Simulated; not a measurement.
# VNH4O3: results and run times by method

VNH4O3 has 9 atoms, and is taken here with a charge of +1 and with spin multiplicity 2. A run at the PBE0-D4/def2-TZVP level (193 basis functions) needed 13 s, on 4 threads of an Arm Neoverse V2, building on an earlier run. Every run below took under a minute.

Neighbour distances: V–O 1.76 Å, V–N 1.60 Å, O–H 0.96 Å, N–H 1.02 Å. Single points, computed with an electronic-structure code. Settings: def2-TZVP (193 functions); unrestricted; no search from other starts; started from an earlier run. Each one ran with 4 threads of an Arm Neoverse V2.
- PBE-D4: 13 s; energy −1226.24338 hartree
- r²SCAN-D4: 58 s; energy −1226.57411 hartree
- PBE0-D4: 13 s; energy −1226.18099 hartree

No ratio to PBE-D4 is drawn for r²SCAN-D4 or PBE0-D4, because of a start from an earlier run.

The PBE0-D4 run was launched with `dft run in.yaml --threads 4 --pin off --events-out ev --progress --plain --max-ram 3916MiB`.

Times are wall-clock times, each measured once on a shared host, where other jobs can slow it. The times of the program are those of a development build of December 2026. Results belong to these settings; their convergence is not shown here.
